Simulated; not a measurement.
# The cost of calculations on CH5AlFN

CH5AlFN has 9 atoms, and is taken here as neutral and with spin multiplicity 1. A run at the CCSD(T)/def2-TZVPP level (205 basis functions) finished in 25 s, on 8 threads of an Arm Neoverse V1. Every run below took under a minute.

Neighbour distances include: Al–F 1.66 Å, Al–N 1.76 Å, Al–C 1.94 Å, N–H 1.01 Å. The geometry need not be a minimum. Single points, run with an electronic-structure code. Each one ran with 8 threads of an Arm Neoverse V1.

| Method | Basis | Energy (hartree) | Correlation energy (hartree) | HOMO–LUMO gap (eV) | Wall time | Notes |
| --- | --- | --- | --- | --- | --- | --- |
| LDA | def2-TZVPP (205 functions) | −435.83309 | – | – | 0.55 s |  |
| PBE-D4 | def2-TZVPP (205 functions) | −438.00956 | – | – | 0.75 s |  |
| B97M-V | def2-TZVPP (205 functions) | −438.26320 | – | – | 3.3 s |  |
| r²SCAN-D4 | def2-TZVPP (205 functions) | −438.24440 | – | – | 1.6 s |  |
| B3LYP-D4 | def2-TZVPP (205 functions) | −438.40515 | – | – | 0.95 s |  |
| PBE0-D4 | def2-TZVPP (205 functions) | −438.04349 | – | 7.54 | 1.1 s |  |
| ωB97M-V | def2-TZVPP (205 functions) | −438.27927 | – | – | 3.2 s |  |
| B2PLYP | def2-TZVPP (205 functions) | −438.11920 | – | – | 1.8 s | 8 frozen orbitals |
| MP2 | def2-QZVPP (391 functions) | −437.61342 | −0.78238 | – | 6.0 s | 8 frozen orbitals |
| RPA@PBE | def2-TZVPP (205 functions) | −437.92813 | −1.15740 | – | 2.5 s | 8 frozen orbitals |
| CCSD(T) | def2-TZVPP (205 functions) | −437.58868 | −0.77501 | – | 25 s | 8 frozen orbitals |

At the same numerical settings on the same kind of machine, B2PLYP/def2-TZVPP took about 0.53 times as long as B97M-V/def2-TZVPP, RPA@PBE/def2-TZVPP about 0.76 times and CCSD(T)/def2-TZVPP about 7.4 times. A ratio under one can come from fewer iterations or a quieter host. No ratio to B97M-V/def2-TZVPP is drawn for B3LYP-D4/def2-TZVPP or MP2/def2-QZVPP, because of different settings or a very short run.

The CCSD(T)/def2-TZVPP run was launched with `dft run in.yaml --threads 8 --pin off --events-out ev --progress --plain --max-ram 19148MiB`.

Each time is the wall time of a single run on a host shared with other jobs, which makes it rough. The program was a development build of December 2026, and later builds may differ in speed. Unless noted, its times include a search for a lower state from other starts. The results hold for the settings shown, and need not be converged.
